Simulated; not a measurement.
# The cost of calculations on C6H6OSi

C6H6OSi (SMILES C#CC(C#C)=CO[SiH3]) has 14 atoms, and is taken here as neutral and with spin multiplicity 1. A run at the r²SCAN-D4/def2-SVP level (146 basis functions) finished in 1.9 s, on 4 threads of an Arm Neoverse V1.

Neighbour distances include: Si–O 1.63 Å, C–O 1.34 Å, C–C 1.20 to 1.42 Å, Si–H 1.45 to 1.47 Å. Single points, computed with an electronic-structure code. Hardware for each run: 4 threads of an Arm Neoverse V1.

| Method | Basis | Energy (hartree) | Wall time | Notes |
| --- | --- | --- | --- | --- |
| r²SCAN-D4 | def2-SVP (146 functions) | −596.28910 | 1.9 s | no search from other starts |
| HF | STO-3G (50 functions) | −587.16695 | 0.20 s |  |

No cost ratio is given, since the runs differ in settings.

The r²SCAN-D4/def2-SVP run was launched with `dft run input.yaml --threads 4 --pin off --max-ram 7830MiB --events-out events.jsonl --progress --plain --runs-dir runs`.

Times are wall-clock times, each measured once on a shared host, where other jobs can slow it. The program was a development build of December 2026, and later builds may differ in speed. Unless noted, its times include a search for a lower state from other starts. Results belong to these settings; their convergence is not shown here.
